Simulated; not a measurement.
# What PBE and CCSD(T) cost for SiH3OI

SiH3OI has 6 atoms, and is taken here as neutral and with spin multiplicity 1. A run at the CCSD(T)/def2-TZVPP level (165 basis functions) needed 46 s, on 2 threads of an Arm Neoverse V2. Every run below took under a minute.

Neighbour distances: Si–I 2.56 Å, Si–O 2.05 Å, Si–H 1.52 Å, O–H 0.97 Å. Single points, run with an electronic-structure code. Settings: def2-TZVPP (165 functions); core potential. Hardware for each run: 2 threads of an Arm Neoverse V2.
- PBE-D4: 1.4 s; energy −664.04269 hartree
- r²SCAN-D4: 3.3 s; energy −664.32931 hartree
- B3LYP-D4: 3.0 s; energy −664.40678 hartree
- PBE0-D4: 2.6 s; energy −664.09377 hartree, HOMO–LUMO gap 4.94 eV
- ωB97M-V: 8.0 s; energy −664.21639 hartree
- CCSD(T) (10 frozen orbitals): 46 s; energy −663.13364 hartree, correlation energy −0.88249 hartree

At the same numerical settings on the same kind of machine, r²SCAN-D4 took about 2.4 times as long as PBE-D4, ωB97M-V about 5.7 times and CCSD(T) about 33 times.

The CCSD(T) run was launched with `dft run in.yaml --threads 2 --pin off --events-out ev --progress --plain --max-ram 4352MiB`.

Times are wall-clock times, each measured once on a shared host, where other jobs can slow it. The program was a development build of December 2026, and later builds may differ in speed. Unless noted, its times include a search for a lower state from other starts. The results hold for the settings shown, and need not be converged.
